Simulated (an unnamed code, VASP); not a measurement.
The cost of calculations on Ba2YOsO6

The system is a crystal of composition Ba2YOsO6. A relaxation of the atoms at the r²SCAN level (10 atoms, 6×6×6 k mesh) took 13 s in the unnamed code, on 8 threads of an Intel Xeon 6975P-C (Granite Rapids).

Starting cell: 10 atoms, space group Fm-3m, edges of 5.959 Å, angles of 60°, 14.96 Å³ per atom. Relaxation of the atoms, computed with the unnamed code. Further output: populations. Settings: plane waves to 500 eV with PAW; a 6×6×6 k mesh; spin-polarised. r²SCAN took 13 s on 8 threads of an Intel Xeon 6975P-C (Granite Rapids). Result: gap 0.69 eV, net moment 3.00 μB.

Starting cell: 10 atoms, space group Fm-3m, edges of 5.987 Å, angles of 60°, 15.18 Å³ per atom. Relaxation of cell and atoms, run with VASP 6.6.1. Settings: plane waves to 600 eV with PAW (Ba_sv, O, Os, Y_sv); a 5×5×5 k mesh; no spin polarisation; LDA with 1 MPI rank on an Intel Xeon. Result: relaxed volume 14.08 Å³/atom, no gap.

The r²SCAN run was launched with:
    dft run input.yaml --threads 8 --pin off --max-ram 22528MiB --backend cpu --events-out ev --progress --plain --runs-dir out

Each time is the wall time of a single run on a host shared with other jobs, which makes it rough. The unnamed code was a development build of December 2026, and later builds may differ in speed. With spin, its times can include a search for a lower state. Gaps are read on the k mesh, which can miss the band edges. The results hold for the settings shown, and need not be converged.
